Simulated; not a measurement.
# What PBE and CCSD(T) cost for In2Te3

In2Te3 has 5 atoms, and is taken here as neutral and with spin multiplicity 1. A run at the CCSD(T)/def2-SVP level (130 basis functions) took 51 s, on 4 threads of an Arm Neoverse V2, building on an earlier run. Every run below took under a minute.

Neighbour distances: Te–Te 2.91 Å, In–Te 2.61 to 3.03 Å, In–In 3.43 Å. Single points, run with an electronic-structure code. Settings: no search from other starts; core potential; started from an earlier run. Each run used 4 threads of an Arm Neoverse V2.

| Method | Basis | Energy (hartree) | Correlation energy (hartree) | HOMO–LUMO gap (eV) | Dipole (D) | Wall time | Notes |
| --- | --- | --- | --- | --- | --- | --- | --- |
| PBE-D4 | def2-TZVP (250 functions) | −1184.56136 | – | 1.42 | 0.87 | 6.0 s | also forces |
| r²SCAN-D4 | def2-TZVP (250 functions) | −1185.01429 | – | 1.67 | – | 11 s |  |
| LC-ωPBE | def2-TZVP (250 functions) | −1184.66276 | – | 7.13 | – | 8.0 s |  |
| PBE0-D4 | def2-TZVP (250 functions) | −1184.60075 | – | 2.97 | – | 10 s |  |
| PBE-QIDH | def2-TZVP (250 functions) | −1183.68644 | – | – | – | 18 s | 20 frozen orbitals |
| CCSD(T) | def2-SVP (130 functions) | −1180.13470 | −0.55609 | – | – | 51 s | 20 frozen orbitals |

No ratio to PBE-D4/def2-TZVP is drawn for the higher levels, since the runs differ in settings.

The CCSD(T)/def2-SVP run was launched with `dft run in.yaml --threads 4 --pin off --events-out ev --progress --plain --max-ram 4787MiB`.

Times are wall-clock times, each measured once on a shared host, where other jobs can slow it. The program was a development build of December 2026, and later builds may differ in speed. The results hold for the settings shown, and need not be converged.
